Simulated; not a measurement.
C3H9FGeS3 at 11 levels of theory: results, times and hardware

C3H9FGeS3 (SMILES C[S][Ge]([F])([S]C)[S]C) has 17 atoms, and is taken here as neutral and with spin multiplicity 1. A run at the CCSD(T)/def2-TZVPP level (424 basis functions) finished in 28 s, on one NVIDIA H100 GPU and 5 threads of an AMD EPYC 7R13 (Zen 3).

Neighbour distances: Ge–S 2.19 to 2.21 Å, Ge–F 1.75 Å, C–S 1.81 to 1.82 Å, C–H 1.09 Å. Single points, computed with an electronic-structure code. Hardware for each run: one NVIDIA H100 GPU and 5 threads of an AMD EPYC 7R13 (Zen 3).

Method     Basis                       Energy (hartree)  Correlation energy (hartree)  HOMO–LUMO gap (eV)  Dipole (D)  Wall time  Notes
LDA        def2-TZVPP (424 functions)  −3482.38427       –                             3.94                –           7.5 s
revPBE-D4  def2-TZVPP (424 functions)  −3491.01478       –                             4.18                –           7.0 s
B97M-V     def2-TZVPP (424 functions)  −3490.69310       –                             4.75                –           11 s
r²SCAN-D4  def2-TZVPP (424 functions)  −3491.21931       –                             4.61                2.46        8.1 s      also forces
HSE06-D4   def2-TZVPP (424 functions)  −3490.48039       –                             5.50                –           15 s
LC-ωPBE    def2-TZVPP (424 functions)  −3490.66846       –                             11.21               –           15 s
PBE0-D4    def2-TZVPP (424 functions)  −3490.51409       –                             6.27                –           12 s
PBE-QIDH   def2-TZVPP (424 functions)  −3489.88885       –                             –                   –           13 s       28 frozen orbitals
MP2        def2-QZVPP (797 functions)  −3488.50241       −1.92635                      –                   –           15 s       28 frozen orbitals
RPA@PBE    def2-TZVPP (424 functions)  −3488.90095       −2.52666                      –                   –           11 s       28 frozen orbitals
CCSD(T)    def2-TZVPP (424 functions)  −3488.18937       −1.69845                      –                   –           28 s       28 frozen orbitals

No ratio to LDA/def2-TZVPP is drawn for the higher levels, because of different settings or a GPU on a shared host. A busy host probably lengthened several of these runs.

The CCSD(T)/def2-TZVPP run was launched with:
    dft run in.yaml --threads 5 --pin off --events-out ev --progress --plain --max-ram 66560MiB --backend cuda --devices 0, --max-vram 37GiB

Each time is the wall time of a single run on a host shared with other jobs, which makes it rough. Other jobs may have used the GPU too. The times of the program are those of a development build of December 2026. Unless noted, its times include a search for a lower state from other starts. Results belong to these settings; their convergence is not shown here.
